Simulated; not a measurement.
# CH6Cl2GeSi: results and run times by method

CH6Cl2GeSi (SMILES [CH3][Ge]([SiH3])([Cl])[Cl]) has 11 atoms, and is taken here as neutral and with spin multiplicity 1. A run at the CCSD(T)/def2-TZVPP level (289 basis functions) took 11 s, on one NVIDIA H100 GPU and 2 threads of an AMD EPYC 7R13 (Zen 3).

Neighbour distances include: Ge–Cl 2.16 Å, Ge–Si 2.38 Å, Ge–C 1.94 Å, Si–H 1.48 to 1.49 Å. Single points, computed with an electronic-structure code. Each one ran with one NVIDIA H100 GPU and 2 threads of an AMD EPYC 7R13 (Zen 3).

| Method | Basis | Energy (hartree) | Correlation energy (hartree) | HOMO–LUMO gap (eV) | Dipole (D) | Wall time | Notes |
| --- | --- | --- | --- | --- | --- | --- | --- |
| LDA | def2-TZVPP (289 functions) | −3321.06899 | – | 5.16 | – | 9.0 s |  |
| BLYP-D4 | def2-TZVPP (289 functions) | −3328.80556 | – | 5.26 | – | 5.5 s |  |
| B97M-V | def2-TZVPP (289 functions) | −3328.07406 | – | 5.99 | – | 5.5 s |  |
| r²SCAN-D4 | def2-TZVPP (289 functions) | −3328.65365 | – | 5.87 | 2.90 | 6.5 s | also forces |
| HSE06-D4 | def2-TZVPP (289 functions) | −3328.01951 | – | 6.65 | – | 4.4 s |  |
| PBE0-D4 | def2-TZVPP (289 functions) | −3328.04427 | – | 7.41 | – | 5.5 s |  |
| r²SCAN0-D4 | def2-TZVPP (289 functions) | −3328.62337 | – | 7.74 | – | 11 s |  |
| B2PLYP | def2-TZVPP (289 functions) | −3327.98014 | – | – | – | 7.5 s | 25 frozen orbitals |
| MP2 | def2-QZVPP (536 functions) | −3326.15875 | −1.25674 | – | – | 8.5 s | 25 frozen orbitals |
| RPA@PBE | def2-TZVPP (289 functions) | −3326.31014 | −1.56466 | – | – | 9.0 s | 25 frozen orbitals |
| CCSD(T) | def2-TZVPP (289 functions) | −3325.86188 | −1.03768 | – | – | 11 s | 25 frozen orbitals |

No ratio to LDA/def2-TZVPP is drawn for the higher levels, because of different settings or a GPU on a shared host.

The CCSD(T)/def2-TZVPP run was launched with `dft run in.yaml --threads 2 --pin off --events-out ev --progress --plain --max-ram 32768MiB --backend cuda --devices 0, --max-vram 18GiB`.

Each time is the wall time of a single run on a shared host, where other jobs can slow it. Other jobs may have used the GPU too. The times of the program are those of a development build of December 2026. Unless noted, its times include a search for a lower state from other starts. Results belong to these settings; their convergence is not shown here.
